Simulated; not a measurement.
# Timings for Ga2H3: PBE, PBE0 and more

Ga2H3 has 5 atoms, and is taken here with a charge of +1 and with spin multiplicity 3, which need not be its ground state. A run at the PBE0-D4/def2-TZVP level (114 basis functions) took 1.5 s, on 4 threads of an Arm Neoverse V2. Every run below took under ten seconds.

Neighbour distances: Ga–Ga 2.36 Å, Ga–H 1.56 to 1.57 Å. Single points, run with an electronic-structure code. Settings: def2-TZVP (114 functions); unrestricted; no search from other starts. Each run used 4 threads of an Arm Neoverse V2.

| Method | Energy (hartree) | Wall time | Notes |
| --- | --- | --- | --- |
| PBE-D4 | −3850.51846 | 1.0 s | started from an earlier run |
| r²SCAN-D4 | −3851.08062 | 2.5 s | started from an earlier run |
| PBE0-D4 | −3850.59303 | 1.5 s |  |

No ratio to PBE-D4 is drawn for r²SCAN-D4 or PBE0-D4, because of different settings or a start from an earlier run.

The PBE0-D4 run was launched with `dft run in.yaml --threads 4 --pin off --events-out ev --progress --plain --max-ram 3916MiB`.

Each time is the wall time of a single run on a host shared with other jobs, which makes it rough. The times of the program are those of a development build of December 2026. The results hold for the settings shown, and need not be converged.
